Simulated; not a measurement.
# How long does HSE06 take for SrF2?

The system is a periodic cell of composition SrF2. A run at the HSE06 level (96 atoms, 1×1×1 k mesh) needed 18 min, on 7 threads of an Arm Neoverse V2.

Cell: 96 atoms, space group Fm-3m, edges of 11.518 Å, angles of 90°, 15.92 Å³ per atom. Single points with forces, populations and analysis of states, run with an electronic-structure code. Settings: no spin polarisation.
- PBEsol (plane waves to 420 eV with PAW; 1×1×1 shifted mesh; symmetry off; also stress): 13 s on one NVIDIA GB300 GPU and 8 threads of an Arm Neoverse V2; gap 7.39 eV
- r²SCAN (plane waves to 500 eV with PAW; 1×1×1 shifted mesh; symmetry off): 16 s on one NVIDIA GB300 GPU and 8 threads of an Arm Neoverse V2; gap 8.16 eV
- HSE06 (plane waves to 420 eV with PAW; 1×1×1 mesh): 18 min on 7 threads of an Arm Neoverse V2; gap 9.12 eV
- HSE06 (plane waves to 420 eV with PAW; 1×1×1 shifted mesh; symmetry off): 62 s on one NVIDIA GB300 GPU and 8 threads of an Arm Neoverse V2; gap 9.60 eV

No ratio to PBEsol is drawn for r²SCAN, HSE06 (CPU) or HSE06 (GPU), since the runs differ in hardware or settings. The gap is 2.21 eV wider with HSE06 (GPU) than with PBEsol.

The HSE06 (CPU) run was launched with `dft run in.yaml --threads 7 --pin off --max-ram 13300MiB --runs-dir r --events-out ev --progress --plain`.

Each time is the wall time of a single run on a host shared with other jobs, which makes it rough. Other jobs may have used the GPU too. The program was a development build of December 2026, and later builds may differ in speed. Gaps are read on the k mesh, which can miss the band edges. Results belong to these settings; their convergence is not shown here.
